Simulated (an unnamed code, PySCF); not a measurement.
# What CCSD(T) cost for CH6GeO3

CH6GeO3 (SMILES [CH3][Ge]([OH])([OH])[OH]) has 11 atoms, and is taken here as neutral and with spin multiplicity 1. A run at the CCSD(T)/def2-TZVPP level (256 basis functions) needed 4.3 min in the unnamed code, on 4 threads of an AMD EPYC 7R43 (Zen 3).

Neighbour distances: Ge–O 1.77 Å, Ge–C 1.92 Å, O–H 0.96 Å, C–H 1.09 Å. Single points, run with the unnamed code. Each run used 4 threads of an AMD EPYC 7R43 (Zen 3).

| Method | Basis | Energy (hartree) | Correlation energy (hartree) | HOMO–LUMO gap (eV) | Dipole (D) | Wall time | Notes |
| --- | --- | --- | --- | --- | --- | --- | --- |
| LDA | def2-TZVPP (256 functions) | −2339.45713 | – | 6.24 | – | 1.4 s |  |
| revPBE-D4 | def2-TZVPP (256 functions) | −2344.38609 | – | 6.25 | – | 2.2 s |  |
| B97M-V | def2-TZVPP (256 functions) | −2344.15878 | – | 6.92 | – | 8.5 s |  |
| r²SCAN-D4 | def2-TZVPP (256 functions) | −2344.47789 | – | 7.18 | 0.45 | 4.3 s | also forces |
| HSE06-D4 | def2-TZVPP (256 functions) | −2344.05886 | – | 7.99 | – | 3.7 s |  |
| PBE0-D4 | def2-TZVPP (256 functions) | −2344.07112 | – | 8.76 | – | 3.7 s |  |
| ωB97X-V | def2-TZVPP (256 functions) | −2344.34018 | – | 13.15 | – | 7.5 s |  |
| PBE-QIDH | def2-TZVPP (256 functions) | −2343.71098 | – | – | – | 6.0 s | 13 frozen orbitals |
| MP2 | def2-QZVPP (497 functions) | −2343.09378 | −1.49246 | – | – | 22 s | 13 frozen orbitals |
| RPA@PBE | def2-TZVPP (256 functions) | −2343.24859 | −1.77775 | – | – | 5.5 s | 13 frozen orbitals |
| CCSD(T) | def2-TZVPP (256 functions) | −2342.76100 | −1.21475 | – | – | 4.3 min | 13 frozen orbitals |

On like hardware and at like settings, PBE-QIDH/def2-TZVPP took about 4.3 times as long as LDA/def2-TZVPP, RPA@PBE/def2-TZVPP about 3.9 times and CCSD(T)/def2-TZVPP about 180 times. No ratio to LDA/def2-TZVPP is drawn for r²SCAN-D4/def2-TZVPP or MP2/def2-QZVPP, since the runs differ in settings.

Neighbour distances: Ge–O 1.77 Å, Ge–C 1.92 Å, O–H 0.96 Å, C–H 1.09 Å. Single points, computed with PySCF 2.14.0. Settings: density fitting. Each run used 2 threads of an Intel Xeon 6975P-C (Granite Rapids).

| Method | Basis | Energy (hartree) | Correlation energy (hartree) | HOMO–LUMO gap (eV) | Dipole (D) | Notes |
| --- | --- | --- | --- | --- | --- | --- |
| PBE-D4 | def2-TZVPP (256 functions) | −2344.01163 | – | 6.23 | 0.43 |  |
| r²SCAN-D4 | def2-TZVPP (256 functions) | −2344.47794 | – | 7.18 | 0.44 |  |
| B3LYP-D4 | def2-TZVPP (256 functions) | −2344.67818 | – | 8.12 | 0.43 |  |
| B2PLYP | def2-TZVPP (256 functions) | −2344.07112 | – | – | – | 13 frozen orbitals |
| MP2 | def2-TZVPP (256 functions) | −2342.70420 | −1.15800 | – | – | 13 frozen orbitals |
| CCSD(T) | def2-TZVP (208 functions) | −2342.73777 | −1.19745 | – | – | 13 frozen orbitals |

The CCSD(T)/def2-TZVPP run was launched with `dft run in.yaml --threads 4 --pin off --events-out ev --progress --plain --max-ram 10444MiB`.

Each time is the wall time of a single run on a shared host, where other jobs can slow it. The times of the unnamed code are those of a development build of December 2026. Unless noted, its times include a search for a lower state from other starts. Results belong to these settings; their convergence is not shown here.
